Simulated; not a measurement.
# C5H9Al: results and run times by method

C5H9Al has 15 atoms, and is taken here as neutral and with spin multiplicity 1. A run at the CCSD(T)/def2-SVP level (133 basis functions) finished in 26 s, on 2 threads of an Arm Neoverse V1. Every run below took under a minute.

Neighbour distances: Al–C 1.95 to 1.96 Å, C–C 1.31 to 1.51 Å, Al–H 1.59 Å, C–H 1.10 to 1.11 Å. Single points, computed with an electronic-structure code. Hardware for each run: 2 threads of an Arm Neoverse V1.

| Method | Basis | Energy (hartree) | Correlation energy (hartree) | Wall time | Notes |
| --- | --- | --- | --- | --- | --- |
| MP2 | def2-TZVPP (323 functions) | −437.42902 | −0.90152 | 12 s | 10 frozen orbitals |
| CCSD(T) | def2-SVP (133 functions) | −437.06538 | −0.83590 | 26 s | 10 frozen orbitals |

No ratio is drawn from the two times, since the runs differ in settings.

The CCSD(T)/def2-SVP run was launched with `dft run input.yaml --threads 2 --pin off --max-ram 5220MiB --events-out events.jsonl --progress --plain --runs-dir runs`.

Each time is the wall time of a single run on a host shared with other jobs, which makes it rough. The times of the program are those of a development build of December 2026. Unless noted, its times include a search for a lower state from other starts. The results hold for the settings shown, and need not be converged.
